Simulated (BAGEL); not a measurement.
# The cost of calculations on CH3OS

CH3OS has 6 atoms, and is taken here with a charge of +1 and with spin multiplicity 1. A run at the B3LYP/aug-cc-pVDZ level (100 basis functions) needed 5.7 s in BAGEL, on 1 thread of an Arm Neoverse V1. Every run below took under ten seconds.

Neighbour distances: C–S 1.94 Å, C–O 1.25 Å, S–H 1.33 Å, C–H 1.11 Å. Single points, run with BAGEL 1.2.2. Settings: aug-cc-pVDZ (100 functions); density fitting with qzvpp-jkfit. Hardware for each run: 1 thread of an Arm Neoverse V1.
- HF: 1.4 s; energy −511.50269 hartree, HOMO–LUMO gap 6.66 eV
- B3LYP: 5.7 s; energy −512.89435 hartree, HOMO–LUMO gap 1.73 eV
- PBE0: 5.7 s; energy −512.60554 hartree, HOMO–LUMO gap 2.15 eV

No ratio to HF is drawn for B3LYP or PBE0, because of a very short run.

The B3LYP run was launched with `BAGEL_NUM_THREADS=1 BAGEL calc.json > calc.out`.

Times are wall-clock times, each measured once on a host shared with other jobs, which makes it rough. The results hold for the settings shown, and need not be converged.
